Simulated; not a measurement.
# C3H9AlSi: results and run times by method

C3H9AlSi (SMILES C=[CH][AlH][CH2][SiH3]) has 14 atoms, and is taken here as neutral and with spin multiplicity 1. A run at the CCSD(T)/def2-TZVPP level (303 basis functions) needed 10 min, on 4 threads of an Arm Neoverse V2.

Neighbour distances include: Si–C 1.86 Å, Al–C 1.94 to 1.95 Å, C–C 1.34 Å, Si–H 1.49 Å. Single points, run with an electronic-structure code. Hardware for each run: 4 threads of an Arm Neoverse V2.

| Method | Basis | Energy (hartree) | Correlation energy (hartree) | HOMO–LUMO gap (eV) | Dipole (D) | Wall time | Notes |
| --- | --- | --- | --- | --- | --- | --- | --- |
| PBE-D4 | def2-TZVPP (303 functions) | −651.23300 | – | 4.27 | 1.16 | 2.9 s | also forces |
| r²SCAN-D4 | def2-TZVPP (303 functions) | −651.56025 | – | 4.76 | 1.18 | 5.5 s | also forces |
| B3LYP-D4 | def2-TZVPP (303 functions) | −651.76437 | – | 5.93 | 1.13 | 6.0 s | also forces |
| PBE0-D4 | def2-TZVPP (303 functions) | −651.30726 | – | 6.34 | – | 3.7 s |  |
| ωB97X-V | def2-TZVPP (303 functions) | −651.57059 | – | 10.64 | – | 9.5 s |  |
| B2PLYP | def2-TZVPP (303 functions) | −651.33557 | – | – | – | 7.0 s | 13 frozen orbitals |
| MP2 | def2-QZVPP (581 functions) | −650.51325 | −0.75417 | – | – | 27 s | 13 frozen orbitals |
| CCSD(T) | def2-TZVPP (303 functions) | −650.54000 | −0.80252 | – | – | 10 min | 13 frozen orbitals |

On like hardware and at like settings, r²SCAN-D4/def2-TZVPP took about 1.9 times as long as PBE-D4/def2-TZVPP, and B3LYP-D4/def2-TZVPP about 2.1 times. No ratio to PBE-D4/def2-TZVPP is drawn for the other higher levels, since the runs differ in settings.

The CCSD(T)/def2-TZVPP run was launched with `dft run in.yaml --threads 4 --pin off --events-out ev --progress --plain --max-ram 10444MiB`.

Each time is the wall time of a single run on a shared host, where other jobs can slow it. The program was a development build of December 2026, and later builds may differ in speed. Unless noted, its times include a search for a lower state from other starts. Results belong to these settings; their convergence is not shown here.
